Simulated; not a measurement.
# BSiClF4 at 11 levels of theory: results, times and hardware

BSiClF4 (SMILES FB(Cl)[Si](F)(F)F) has 7 atoms, and is taken here as neutral and with spin multiplicity 1. A run at the CCSD(T)/def2-TZVPP level (239 basis functions) finished in 4.5 min, on 4 threads of an Arm Neoverse V1.

Neighbour distances: Si–F 1.58 Å, B–Cl 1.74 Å, B–Si 2.02 Å, B–F 1.31 Å. Single points, run with an electronic-structure code. Each one ran with 4 threads of an Arm Neoverse V1.

| Method | Basis | Energy (hartree) | Correlation energy (hartree) | HOMO–LUMO gap (eV) | Dipole (D) | Wall time | Notes |
| --- | --- | --- | --- | --- | --- | --- | --- |
| LDA | def2-TZVPP (239 functions) | −1169.00265 | – | 4.66 | – | 1.1 s |  |
| BLYP-D4 | def2-TZVPP (239 functions) | −1174.41015 | – | 4.85 | – | 2.1 s |  |
| B97M-V | def2-TZVPP (239 functions) | −1174.11091 | – | 5.40 | – | 11 s |  |
| r²SCAN-D4 | def2-TZVPP (239 functions) | −1174.20709 | – | 5.35 | 1.13 | 5.5 s | also forces |
| HSE06-D4 | def2-TZVPP (239 functions) | −1173.72182 | – | 6.35 | – | 3.8 s |  |
| PBE0-D4 | def2-TZVPP (239 functions) | −1173.75344 | – | 7.14 | – | 3.4 s |  |
| r²SCANh-D4 | def2-TZVPP (239 functions) | −1174.18166 | – | 6.21 | – | 6.5 s |  |
| PBE-QIDH | def2-TZVPP (239 functions) | −1173.53618 | – | – | – | 6.5 s | 15 frozen orbitals |
| MP2 | def2-QZVPP (425 functions) | −1172.95599 | −1.50958 | – | – | 19 s | 15 frozen orbitals |
| RPA@PBE | def2-TZVPP (239 functions) | −1173.40709 | −2.09415 | – | – | 6.0 s | 15 frozen orbitals |
| CCSD(T) | def2-TZVPP (239 functions) | −1172.84806 | −1.44386 | – | – | 4.5 min | 15 frozen orbitals |

On like hardware and at like settings, PBE-QIDH/def2-TZVPP took about 5.7 times as long as LDA/def2-TZVPP, RPA@PBE/def2-TZVPP about 5.2 times and CCSD(T)/def2-TZVPP about 230 times. No ratio to LDA/def2-TZVPP is drawn for r²SCAN-D4/def2-TZVPP or MP2/def2-QZVPP, since the runs differ in settings.

The CCSD(T)/def2-TZVPP run was launched with `dft run in.yaml --threads 4 --pin off --events-out ev --progress --plain --max-ram 10444MiB`.

Each time is the wall time of a single run on a shared host, where other jobs can slow it. The times of the program are those of a development build of December 2026. Unless noted, its times include a search for a lower state from other starts. Results belong to these settings; their convergence is not shown here.
